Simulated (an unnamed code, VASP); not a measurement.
# K8Zn6Bi2F24 at 2 levels of theory: results, times and hardware

The system is a supercell of composition K8Zn6Bi2F24. A run at the HSE06 level (40 atoms, 1×1×1 shifted k mesh) finished in 68 s in the unnamed code, on 8 threads of an Intel Xeon Platinum 8259CL (Cascade Lake).

Cell: 40 atoms, edges of 8.105 Å, angles of 90°, 13.31 Å³ per atom. Single point with forces, populations and analysis of states, computed with the unnamed code. Settings: plane waves to 420 eV with PAW; a 1×1×1 shifted k mesh; no spin polarisation; symmetry off. HSE06 took 68 s on 8 threads of an Intel Xeon Platinum 8259CL (Cascade Lake). Result: gap 2.67 eV, largest force 0.093 eV/Å.

At one k point in this cell, the results of HSE06 may be off.

The cell is the same as above. Single point with forces and stress, run with VASP 6.6.1. Settings: plane waves to 520 eV with PAW (Bi_d, F, K_sv, Zn); a 1×1×1 shifted k mesh; no spin polarisation; symmetry off. PBEsol result: gap 1.64 eV, pressure 6.5 GPa, largest force 0.075 eV/Å.

The HSE06 run was launched with `dft run in.yaml --threads 8 --pin off --max-ram 13300MiB --runs-dir r --events-out ev --progress --plain`.

Each time is the wall time of a single run on a host shared with other jobs, which makes it rough. The times of the unnamed code are those of a development build of December 2026. Gaps lie between the cell's highest filled and lowest empty level on the k mesh. The 1×1×1 mesh is coarse, and a denser one would cost more. The results hold for the settings shown, and need not be converged.
